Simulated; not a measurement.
Timings for C2H5BOSi: BLYP, CCSD(T) and more

C2H5BOSi (SMILES O=C1B[SiH2]C1) has 10 atoms, and is taken here as neutral and with spin multiplicity 1. A run at the CCSD(T)/def2-SVP level (99 basis functions) needed 12 s, on 2 threads of an Arm Neoverse N1. Every run below took under a minute.

Neighbour distances include: Si–C 1.91 Å, B–Si 2.03 Å, C–O 1.20 Å, C–C 1.54 Å. Single points, run with an electronic-structure code. Each run used 2 threads of an Arm Neoverse N1.

Method     Basis                       Energy (hartree)  Correlation energy (hartree)  HOMO–LUMO gap (eV)  Dipole (D)  Wall time  Notes
BLYP-D4    def2-TZVPP (236 functions)  −468.73741        –                             1.00                –           8.0 s
revPBE-D4  def2-TZVPP (236 functions)  −468.69668        –                             0.96                –           7.0 s
B97M-V     def2-TZVPP (236 functions)  −468.69937        –                             1.50                –           26 s
r²SCAN-D4  def2-TZVPP (236 functions)  −468.65335        –                             1.36                2.08        17 s       also forces
HSE06-D4   def2-TZVPP (236 functions)  −468.43722        –                             2.50                –           9.5 s
PBE0-D4    def2-TZVPP (236 functions)  −468.45411        –                             3.29                –           8.0 s
ωB97X-V    def2-TZVPP (236 functions)  −468.68497        –                             7.89                –           22 s
B2PLYP     def2-TZVPP (236 functions)  −468.51400        –                             –                   –           17 s       9 frozen orbitals
MP2        def2-TZVPP (236 functions)  −467.88478        −0.75686                      –                   –           9.5 s      9 frozen orbitals
RPA@PBE    def2-TZVPP (236 functions)  −468.34222        −1.27540                      –                   –           21 s       9 frozen orbitals
CCSD(T)    def2-SVP (99 functions)     −467.50457        −0.68476                      –                   –           12 s       9 frozen orbitals

At the same numerical settings on the same kind of machine, B2PLYP/def2-TZVPP took about 2.1 times as long as BLYP-D4/def2-TZVPP, MP2/def2-TZVPP about 1.2 times and RPA@PBE/def2-TZVPP about 2.6 times. No ratio to BLYP-D4/def2-TZVPP is drawn for r²SCAN-D4/def2-TZVPP or CCSD(T)/def2-SVP, since the runs differ in settings.

The CCSD(T)/def2-SVP run was launched with:
    dft run in.yaml --threads 2 --pin off --events-out ev --progress --plain --max-ram 4352MiB

Times are wall-clock times, each measured once on a host shared with other jobs, which makes it rough. The program was a development build of December 2026, and later builds may differ in speed. Unless noted, its times include a search for a lower state from other starts. Results belong to these settings; their convergence is not shown here.
